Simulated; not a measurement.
# C5H7N3Si: results and run times by method

C5H7N3Si (SMILES Cc1ncn([SiH3])c1C#N) has 16 atoms, and is taken here as neutral and with spin multiplicity 1. A run at the CCSD(T)/def2-SVP level (165 basis functions) finished in 40 s, on 2 threads of an Intel Xeon 6975P-C (Granite Rapids). Every run below took under a minute.

Neighbour distances include: Si–N 1.80 Å, C–N 1.18 to 1.40 Å, C–C 1.40 to 1.49 Å, Si–H 1.50 Å. Single points, run with an electronic-structure code. Each one ran with 2 threads of an Intel Xeon 6975P-C (Granite Rapids).
- PBE0 (def2-SVPD, 240 functions; also forces): 12 s; energy −647.61881 hartree, HOMO–LUMO gap 5.78 eV, dipole 3.29 D
- MP2 (def2-TZVPP, 388 functions; 13 frozen orbitals): 20 s; energy −647.34654 hartree, correlation energy −1.50642 hartree
- CCSD(T) (def2-SVP, 165 functions; 13 frozen orbitals): 40 s; energy −646.67589 hartree, correlation energy −1.33924 hartree

No ratio to PBE0/def2-SVPD is drawn for MP2/def2-TZVPP or CCSD(T)/def2-SVP, since the runs differ in settings.

Another geometry was used too. Neighbour distances include: Si–N 1.76 Å, C–N 1.15 to 1.38 Å, C–C 1.38 to 1.48 Å, Si–H 1.46 Å. Single point, computed with an electronic-structure code. Settings: def2-SVP (165 functions); no search from other starts. r²SCAN-D4 took 3.3 s on 2 threads of an Intel Xeon 6975P-C (Granite Rapids). Result: energy −647.90744 hartree, HOMO–LUMO gap 4.43 eV.

The CCSD(T)/def2-SVP run was launched with `dft run input.yaml --threads 2 --pin off --max-ram 5220MiB --events-out events.jsonl --progress --plain --runs-dir runs`.

Each time is the wall time of a single run on a shared host, where other jobs can slow it. The program was a development build of December 2026, and later builds may differ in speed. Unless noted, its times include a search for a lower state from other starts. The results hold for the settings shown, and need not be converged.
